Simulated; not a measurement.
# How long does CCSD(T) take for CH3NO2Si?

CH3NO2Si (SMILES N=C1O[SiH]1O) has 8 atoms, and is taken here as neutral and with spin multiplicity 1. A run at the CCSD(T)/def2-TZVPP level (208 basis functions) needed 46 s, on 2 threads of an Intel Xeon 6975P-C (Granite Rapids).

Neighbour distances include: Si–O 1.62 to 1.68 Å, Si–C 1.79 Å, C–O 1.42 Å, C–N 1.24 Å. Single points, run with an electronic-structure code. Each run used 2 threads of an Intel Xeon 6975P-C (Granite Rapids).

| Method | Basis | Energy (hartree) | Correlation energy (hartree) | HOMO–LUMO gap (eV) | Dipole (D) | Wall time | Notes |
| --- | --- | --- | --- | --- | --- | --- | --- |
| BLYP-D4 | def2-TZVPP (208 functions) | −534.71488 | – | 4.65 | – | 2.5 s |  |
| revPBE-D4 | def2-TZVPP (208 functions) | −534.63125 | – | 4.68 | – | 2.3 s |  |
| B97M-V | def2-TZVPP (208 functions) | −534.61869 | – | 5.28 | – | 5.5 s |  |
| r²SCAN-D4 | def2-TZVPP (208 functions) | −534.59997 | – | 5.14 | 2.05 | 3.6 s | also forces |
| HSE06-D4 | def2-TZVPP (208 functions) | −534.34132 | – | 6.20 | – | 3.6 s |  |
| PBE0-D4 | def2-TZVPP (208 functions) | −534.35916 | – | 6.98 | – | 3.0 s |  |
| ωB97X-V | def2-TZVPP (208 functions) | −534.61674 | – | 11.53 | – | 7.5 s |  |
| PBE-QIDH | def2-TZVPP (208 functions) | −534.23189 | – | – | – | 6.5 s | 9 frozen orbitals |
| MP2 | def2-QZVPP (388 functions) | −533.89383 | −1.01262 | – | – | 19 s | 9 frozen orbitals |
| RPA@PBE | def2-TZVPP (208 functions) | −534.25551 | −1.46135 | – | – | 5.5 s | 9 frozen orbitals |
| CCSD(T) | def2-TZVPP (208 functions) | −533.85607 | −0.99554 | – | – | 46 s | 9 frozen orbitals |

With matching settings and hardware, PBE-QIDH/def2-TZVPP took about 2.6 times as long as BLYP-D4/def2-TZVPP, RPA@PBE/def2-TZVPP about 2.2 times and CCSD(T)/def2-TZVPP about 18 times. No ratio to BLYP-D4/def2-TZVPP is drawn for r²SCAN-D4/def2-TZVPP or MP2/def2-QZVPP, since the runs differ in settings.

The CCSD(T)/def2-TZVPP run was launched with `dft run in.yaml --threads 2 --pin off --events-out ev --progress --plain --max-ram 4352MiB`.

Times are wall-clock times, each measured once on a host shared with other jobs, which makes it rough. The times of the program are those of a development build of December 2026. Unless noted, its times include a search for a lower state from other starts. Results belong to these settings; their convergence is not shown here.
